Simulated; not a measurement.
# The cost of calculations on GaAlSiH3OCl

GaAlSiH3OCl has 8 atoms, and is taken here as neutral and with spin multiplicity 1. A run at the r²SCAN-D4/def2-SVP level (115 basis functions) took 3.3 s, on 2 threads of an AMD EPYC 7R43 (Zen 3). Every run below took under ten seconds.

Neighbour distances include: Ga–Cl 2.23 Å, Ga–Si 2.85 Å, Si–O 1.64 Å, Al–O 1.67 Å. No bond of normal length joins GaAlSiHOCl, H and H, which come within 0.88 Å. Single points, computed with an electronic-structure code. Each one ran with 2 threads of an AMD EPYC 7R43 (Zen 3).
- r²SCAN-D4 (def2-SVP, 115 functions; no search from other starts): 3.3 s; energy −2993.29917 hartree, HOMO–LUMO gap 2.37 eV
- HF (STO-3G, 53 functions): 2.5 s; energy −2955.59977 hartree

No cost ratio is given, since the runs differ in settings.

The r²SCAN-D4/def2-SVP run was launched with `dft run input.yaml --threads 2 --pin off --max-ram 4350MiB --events-out events.jsonl --progress --plain --runs-dir runs`.

Each time is the wall time of a single run on a host shared with other jobs, which makes it rough. The times of the program are those of a development build of December 2026. Unless noted, its times include a search for a lower state from other starts. Results belong to these settings; their convergence is not shown here.
